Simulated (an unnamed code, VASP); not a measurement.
What PBEsol and HSE06 cost for K8Mg8F23

The system is a supercell of composition K8Mg8F23. A run at the HSE06 level (39 atoms, 1×1×1 shifted k mesh) finished in 23 min in VASP, with 1 MPI rank on an Intel Xeon.

Cell: 39 atoms, edges of 7.983 Å, angles of 90°, 13.04 Å³ per atom. Single points with forces, stress and populations, computed with VASP 6.6.1. Settings: plane waves to 520 eV with PAW (F, K_sv, Mg); a 1×1×1 shifted k mesh; spin-polarised; symmetry off. Each run used 1 MPI rank on an Intel Xeon.

Method  Gap (eV)  Pressure (GPa)  Largest force (eV/Å)  Net moment (μB)  Wall time  Notes
PBEsol  1.46      0.0             0.028                 1.00             5.1 min
HSE06   2.30      0.7             0.049                 1.00             23 min     PRECFOCK = Fast

At the same numerical settings on the same kind of machine, HSE06 took about 4.5 times as long as PBEsol. The gap is 0.84 eV wider with HSE06 than with PBEsol. The time of HSE06 includes a first step with PBE, which took 3.6 min.

The cell is the same as above. Single point with forces, populations and analysis of states, run with the unnamed code. Settings: plane waves to 420 eV with PAW; a 1×1×1 shifted k mesh; spin-polarised; symmetry off. HSE06 result: gap 2.27 eV, largest force 0.051 eV/Å, net moment 1.00 μB.

Each step of the HSE06 (VASP) run was launched with:
    mpirun -np 1 vasp_std > vasp.out

Each time is the wall time of a single run on a shared host, where other jobs can slow it. Gaps lie between the cell's highest filled and lowest empty level on the k mesh. The 1×1×1 mesh is coarse, and a denser one would cost more. Results belong to these settings; their convergence is not shown here.
